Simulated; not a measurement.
# The cost of calculations on CBCl2

CBCl2 has 4 atoms, and is taken here with a charge of +1 and with spin multiplicity 1. A run at the r²SCAN-D4/def2-SVP level (64 basis functions) needed 0.87 s, on 1 thread of an Intel Xeon 6975P-C (Granite Rapids). Every run below took under ten seconds.

Neighbour distances: C–Cl 1.69 Å, B–Cl 1.73 Å. Single points, run with an electronic-structure code. Each one ran with 1 thread of an Intel Xeon 6975P-C (Granite Rapids).
- r²SCAN-D4 (def2-SVP, 64 functions; no search from other starts): 0.87 s; energy −982.27534 hartree, HOMO–LUMO gap 1.00 eV
- HF (STO-3G, 28 functions): 0.14 s; energy −970.17442 hartree

No ratio is drawn from the two times, since the runs differ in settings.

The r²SCAN-D4/def2-SVP run was launched with `dft run input.yaml --threads 1 --pin off --max-ram 2610MiB --events-out events.jsonl --progress --plain --runs-dir runs`.

Each time is the wall time of a single run on a shared host, where other jobs can slow it. The program was a development build of December 2026, and later builds may differ in speed. Unless noted, its times include a search for a lower state from other starts. The results hold for the settings shown, and need not be converged.
